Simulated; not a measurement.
# Timings for AlSiNH4F2: PBE, PBE-QIDH and more

AlSiNH4F2 has 9 atoms, and is taken here as neutral and with spin multiplicity 3, which need not be its ground state. A run at the PBE-QIDH/6-31G* level (86 basis functions) took 3.9 s, on 4 threads of an Arm Neoverse V1. Every run below took under ten seconds.

Neighbour distances include: Al–F 1.67 Å, Si–N 1.76 Å, Al–N 1.78 Å, Si–H 1.50 to 1.51 Å. Single points, run with an electronic-structure code. Settings: unrestricted; no search from other starts. Each one ran with 4 threads of an Arm Neoverse V1.
- PBE-D4 (def2-TZVP, 191 functions; started from an earlier run): 3.4 s; energy −788.38454 hartree
- r²SCAN-D4 (def2-TZVP, 191 functions; started from an earlier run): 7.5 s; energy −788.76057 hartree
- PBE0-D4 (def2-TZVP, 191 functions): 4.6 s; energy −788.42827 hartree
- PBE-QIDH (6-31G*, 86 functions; 13 frozen orbitals; also forces): 3.9 s; energy −787.93782 hartree

No ratio to PBE-D4/def2-TZVP is drawn for r²SCAN-D4/def2-TZVP, PBE0-D4/def2-TZVP or PBE-QIDH/6-31G*, because of different settings or a start from an earlier run.

The PBE-QIDH/6-31G* run was launched with `dft run in.yaml --threads 4 --pin off --events-out ev --progress --plain --max-ram 3916MiB`.

Times are wall-clock times, each measured once on a host shared with other jobs, which makes it rough. The program was a development build of December 2026, and later builds may differ in speed. Results belong to these settings; their convergence is not shown here.
